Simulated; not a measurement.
Timings for Ba2RuO3: PBE and r²SCAN

The system is a crystal of composition Ba2RuO3. A run at the r²SCAN level (6 atoms, 12×12×12 k mesh) finished in 59 s, on 1 thread of an AMD EPYC 9R45 (Zen 5). Every run below took under five minutes.

Cell: 6 atoms, space group I4mm, edges of 8.011 Å, angles of 151.7°, 151.7° and 40.4°, 19.20 Å³ per atom. Single points with forces and stress, run with an electronic-structure code. Settings: a 12×12×12 k mesh; no spin polarisation. Hardware for each run: 1 thread of an AMD EPYC 9R45 (Zen 5).

Method  Basis        Gap (eV)  Pressure (GPa)  Largest force (eV/Å)  Wall time  Notes
PBE     PAW, 420 eV  none      0.0             0.001                 2.3 min    also bands on a path, DOS, Bader charges and populations
r²SCAN  PAW, 500 eV  none      −1.7            0.105                 59 s

No ratio is drawn from the two times, since the runs differ in settings.

The r²SCAN run was launched with:
    dft run input.yaml --threads 1 --pin off --max-ram 2560MiB --backend cpu --events-out ev --progress --plain --runs-dir out

Times are wall-clock times, each measured once on a host shared with other jobs, which makes it rough. The times of the program are those of a development build of December 2026. Results belong to these settings; their convergence is not shown here.
